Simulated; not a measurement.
How long does r²SCAN take for C2H3LiMgSi?

C2H3LiMgSi has 8 atoms, and is taken here as neutral and with spin multiplicity 1. A run at the r²SCAN-D4/def2-SVP level (88 basis functions) took 1.8 s, on 2 threads of an Intel Xeon Platinum 8259CL (Cascade Lake). Every run below took under ten seconds.

Neighbour distances include: Mg–Si 2.50 Å, Si–C 1.89 Å, Mg–C 2.20 to 2.65 Å, Li–Si 2.68 Å. Single points, run with an electronic-structure code. Each one ran with 2 threads of an Intel Xeon Platinum 8259CL (Cascade Lake).

Method     Basis                    Energy (hartree)  Wall time  Notes
r²SCAN-D4  def2-SVP (88 functions)  −574.60106        1.8 s      no search from other starts
HF         STO-3G (36 functions)    −566.45706        0.24 s

No cost ratio is given, since the runs differ in settings.

The r²SCAN-D4/def2-SVP run was launched with:
    dft run input.yaml --threads 2 --pin off --max-ram 4350MiB --events-out events.jsonl --progress --plain --runs-dir runs

Each time is the wall time of a single run on a host shared with other jobs, which makes it rough. The times of the program are those of a development build of December 2026. Unless noted, its times include a search for a lower state from other starts. The results hold for the settings shown, and need not be converged.
